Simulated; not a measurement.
# The cost of calculations on C4H7FGeO

C4H7FGeO (SMILES [F][GeH]1[CH2]C=CO[CH2]1) has 14 atoms, and is taken here as neutral and with spin multiplicity 1. A run at the CCSD(T)/def2-SVP level (151 basis functions) took 47 s, on 4 threads of an Arm Neoverse V1. Every run below took under a minute.

Neighbour distances include: Ge–F 1.75 Å, Ge–C 1.94 to 1.96 Å, C–O 1.36 to 1.43 Å, C–C 1.35 to 1.51 Å. Single points, run with an electronic-structure code. Each one ran with 4 threads of an Arm Neoverse V1.
- MP2 (def2-TZVPP, 332 functions; 15 frozen orbitals): 9.6 s; energy −2406.74243 hartree, correlation energy −1.39182 hartree
- CCSD(T) (def2-SVP, 151 functions; 15 frozen orbitals): 47 s; energy −2405.90474 hartree, correlation energy −1.21026 hartree

No ratio is drawn from the two times, since the runs differ in settings.

Another geometry was used too. Neighbour distances include: Ge–F 1.77 Å, Ge–C 1.99 to 2.00 Å, C–O 1.36 to 1.41 Å, C–C 1.33 to 1.50 Å. Single point, run with an electronic-structure code. Settings: def2-SVP (151 functions); no search from other starts. r²SCAN-D4 took 2.1 s on 4 threads of an Arm Neoverse V1. Result: energy −2408.01636 hartree.

The CCSD(T)/def2-SVP run was launched with `dft run input.yaml --threads 4 --pin off --max-ram 7830MiB --events-out events.jsonl --progress --plain --runs-dir runs`.

Each time is the wall time of a single run on a host shared with other jobs, which makes it rough. The program was a development build of December 2026, and later builds may differ in speed. Unless noted, its times include a search for a lower state from other starts. Results belong to these settings; their convergence is not shown here.
